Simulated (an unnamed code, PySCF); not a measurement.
# How long does CCSD(T) take for C4H7FGe?

C4H7FGe (SMILES FC1=C[CH2][GeH2][CH2]1) has 13 atoms, and is taken here as neutral and with spin multiplicity 1. A run at the CCSD(T)/def2-SVP level (137 basis functions) took 22 s in the unnamed code, on 4 threads of an Arm Neoverse V2.

Neighbour distances include: Ge–C 1.97 to 1.98 Å, C–F 1.34 Å, C–C 1.34 to 1.50 Å, Ge–H 1.54 Å. Single points, computed with the unnamed code. Each run used 4 threads of an Arm Neoverse V2.
- MP2 (def2-TZVPP, 301 functions; 14 frozen orbitals): 6.3 s; energy −2331.58994 hartree, correlation energy −1.16133 hartree
- CCSD(T) (def2-SVP, 137 functions; 14 frozen orbitals): 22 s; energy −2330.89497 hartree, correlation energy −1.02725 hartree

No cost ratio is given, since the runs differ in settings.

Neighbour distances include: Ge–C 1.97 to 1.98 Å, C–F 1.34 Å, C–C 1.34 to 1.50 Å, Ge–H 1.54 Å. TDDFT calculation with polarisability, computed with PySCF 2.14.0 (with in-house routines). Settings: def2-SVPD (197 functions); density fitting; continuum solvent, benzene; ωB97X-D (6 singlets). Result: lowest singlet excitation 6.68 eV, HOMO–LUMO gap 10.80 eV.

Another geometry was used too. Neighbour distances include: Ge–C 1.98 to 1.99 Å, C–F 1.36 Å, C–C 1.32 to 1.50 Å, Ge–H 1.50 Å. Single point, computed with the unnamed code. Settings: def2-SVP (137 functions); no search from other starts. r²SCAN-D4 took 1.9 s on 4 threads of an Arm Neoverse V2. Result: energy −2332.86410 hartree.

The CCSD(T)/def2-SVP run was launched with `dft run input.yaml --threads 4 --pin off --max-ram 7830MiB --events-out events.jsonl --progress --plain --runs-dir runs`.

Each time is the wall time of a single run on a host shared with other jobs, which makes it rough. The unnamed code was a development build of December 2026, and later builds may differ in speed. Unless noted, its times include a search for a lower state from other starts. Results belong to these settings; their convergence is not shown here.
